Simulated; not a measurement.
Timings for TaN: PBE, CCSD(T) and more

TaN has 2 atoms, and is taken here as neutral and with spin multiplicity 9, which need not be its ground state. A run at the CCSD(T)/def2-QZVPP level (138 basis functions) needed 17 s, on one NVIDIA H100 GPU and 2 threads of an AMD EPYC 7R13 (Zen 3). Every run below took under a minute.

Neighbour distances: Ta–N 2.12 Å. Single points, computed with an electronic-structure code. Settings: unrestricted; core potential.

Method    Basis                       Energy (hartree)  Correlation energy (hartree)  Dipole (D)  Wall time  Hardware                                            Notes
BLYP      def2-SVP (46 functions)     −111.25472        –                             –           8.0 s      1 thread, Arm Neoverse V2
PBE       def2-SVP (46 functions)     −111.25950        –                             –           5.5 s      1 thread, Arm Neoverse V2
r²SCAN    def2-SVP (46 functions)     −111.31798        –                             2.78        12 s       1 thread, Arm Neoverse V2                           also forces
HF        def2-SVP (46 functions)     −110.55148        –                             –           0.66 s     1 thread, Arm Neoverse V2
B3LYP     def2-SVP (46 functions)     −111.30978        –                             –           1.9 s      1 thread, Arm Neoverse V2
BHLYP     def2-SVP (46 functions)     −111.16361        –                             –           2.8 s      1 thread, Arm Neoverse V2
ωB97M-V   def2-SVP (46 functions)     −111.19376        –                             2.89        13 s       1 thread, Arm Neoverse V2                           also forces
B2PLYP    def2-SVP (46 functions)     −111.05321        –                             –           3.5 s      1 thread, Arm Neoverse V2                           5 frozen orbitals
MP2       def2-SVP (46 functions)     −110.66582        −0.11434                      –           1.0 s      1 thread, Arm Neoverse V2                           5 frozen orbitals
RPA@PBE   def2-SVP (46 functions)     −110.79758        −0.26026                      –           8.0 s      1 thread, Arm Neoverse V2                           5 frozen orbitals
CCSD(T)   def2-SVP (46 functions)     −110.69089        −0.13941                      –           8.0 s      1 thread, Arm Neoverse V2                           5 frozen orbitals; also forces
CCSD(T)   def2-QZVPP (138 functions)  −110.82770        −0.19550                      –           17 s       1 × NVIDIA H100 + 2 threads, AMD EPYC 7R13 (Zen 3)  5 frozen orbitals
CCSDT(Q)  def2-SVP (46 functions)     −110.69142        −0.13994                      –           20 s       1 thread, Arm Neoverse V2                           5 frozen orbitals

No ratio to PBE/def2-SVP is drawn for the higher levels, because of different hardware or settings or searches for a lower state. CCSDT(Q)/def2-SVP lies 0.53 millihartree below CCSD(T)/def2-SVP.

The CCSD(T)/def2-QZVPP run was launched with:
    dft run in.yaml --threads 2 --pin off --events-out ev --progress --plain --max-ram 15360MiB --backend cuda --devices 0, --max-vram 18GiB

Each time is the wall time of a single run on a shared host, where other jobs can slow it. Other jobs may have used the GPU too. The program was a development build of December 2026, and later builds may differ in speed. Unless noted, its times include a search for a lower state from other starts. The results hold for the settings shown, and need not be converged.
